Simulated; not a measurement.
# How long does HSE06 take for In3GaAs4?

The system is a crystal of composition In3GaAs4. A run at the HSE06 level (8 atoms, 4×2×4 k mesh) finished in 2.4 min, on one NVIDIA H100 GPU and 2 threads of an AMD EPYC 7R13 (Zen 3). Every run below took under five minutes.

Cell: 8 atoms, space group Pmm2, edges of 4.238, 8.485 and 6.000 Å, angles of 90°, 26.97 Å³ per atom. Single points with forces, stress and bands on a path, computed with an electronic-structure code. Settings: no spin polarisation.

| Method | Basis | k mesh | Gap (eV) | Pressure (GPa) | Largest force (eV/Å) | Wall time | Hardware |
| --- | --- | --- | --- | --- | --- | --- | --- |
| PBE | PAW, 420 eV | 6×4×4 | none | 2.2 | 0.042 | 46 s | 2 threads, AMD EPYC 7R13 (Zen 3) |
| r²SCAN | PAW, 500 eV | 6×4×4 | 0.17 | 0.0 | 0.001 | 36 s | 2 threads, AMD EPYC 7R13 (Zen 3) |
| HSE06 | PAW, 420 eV | 4×2×4 | 0.50 | 0.1 | 0.062 | 2.4 min | 1 × NVIDIA H100 + 2 threads, AMD EPYC 7R13 (Zen 3) |

No ratio to PBE is drawn for r²SCAN or HSE06, since the runs differ in hardware or settings.

Starting cell: 8 atoms, space group Pmm2, edges of 4.295, 8.598 and 6.078 Å, angles of 90°, 28.06 Å³ per atom. Relaxation of cell and atoms, run with an electronic-structure code. Settings: plane waves to 500 eV with PAW; a 6×4×4 k mesh; no spin polarisation. r²SCAN took 2.5 min on 2 threads of an AMD EPYC 7R13 (Zen 3). Result: relaxed volume 26.97 Å³/atom, gap 0.17 eV.

The r²SCAN (relaxation) run was launched with `dft run input.yaml --threads 2 --pin off --max-ram 20275MiB --backend cpu --events-out ev --progress --plain --runs-dir out`.

Times are wall-clock times, each measured once on a host shared with other jobs, which makes it rough. Other jobs may have used the GPU too. The program was a development build of December 2026, and later builds may differ in speed. Gaps are read on the k mesh, which can miss the band edges. Results belong to these settings; their convergence is not shown here.
